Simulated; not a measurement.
# The cost of calculations on C8H15N

C8H15N (SMILES CCCCCCCC#N) has 24 atoms, and is taken here as neutral and with spin multiplicity 1. A run at the CCSD(T)/def2-TZVPP level (489 basis functions) needed 49 s, on one NVIDIA H100 GPU and 5 threads of an AMD EPYC 7R13 (Zen 3). Every run below took under a minute.

Neighbour distances: C–N 1.15 Å, C–C 1.45 to 1.53 Å, C–H 1.09 to 1.10 Å. Single points, computed with an electronic-structure code. Hardware for each run: one NVIDIA H100 GPU and 5 threads of an AMD EPYC 7R13 (Zen 3).

| Method | Basis | Energy (hartree) | Correlation energy (hartree) | HOMO–LUMO gap (eV) | Dipole (D) | Wall time | Notes |
| --- | --- | --- | --- | --- | --- | --- | --- |
| LDA | def2-TZVPP (489 functions) | −365.34866 | – | 7.34 | – | 21 s |  |
| BLYP-D4 | def2-TZVPP (489 functions) | −368.61252 | – | 7.41 | – | 24 s |  |
| B97M-V | def2-TZVPP (489 functions) | −368.77268 | – | 8.02 | – | 19 s |  |
| r²SCAN-D4 | def2-TZVPP (489 functions) | −368.54288 | – | 8.11 | 4.58 | 24 s | also forces |
| HSE06-D4 | def2-TZVPP (489 functions) | −368.30618 | – | 8.96 | – | 14 s |  |
| PBE0-D4 | def2-TZVPP (489 functions) | −368.32997 | – | 9.73 | – | 16 s |  |
| r²SCAN0-D4 | def2-TZVPP (489 functions) | −368.51103 | – | 10.24 | – | 15 s |  |
| PBE-QIDH | def2-TZVPP (489 functions) | −368.26728 | – | – | – | 20 s | 9 frozen orbitals |
| MP2 | def2-QZVPP (963 functions) | −367.94024 | −1.65404 | – | – | 23 s | 9 frozen orbitals |
| RPA@PBE | def2-TZVPP (489 functions) | −368.75370 | −2.56648 | – | – | 28 s | 9 frozen orbitals |
| CCSD(T) | def2-TZVPP (489 functions) | −367.97168 | −1.70189 | – | – | 49 s | 9 frozen orbitals |

No ratio to LDA/def2-TZVPP is drawn for the higher levels, because of different settings or a GPU on a shared host. A busy host probably lengthened these runs.

The CCSD(T)/def2-TZVPP run was launched with `dft run in.yaml --threads 5 --pin off --events-out ev --progress --plain --max-ram 66560MiB --backend cuda --devices 0, --max-vram 37GiB`.

Each time is the wall time of a single run on a host shared with other jobs, which makes it rough. Other jobs may have used the GPU too. The times of the program are those of a development build of December 2026. Unless noted, its times include a search for a lower state from other starts. The results hold for the settings shown, and need not be converged.
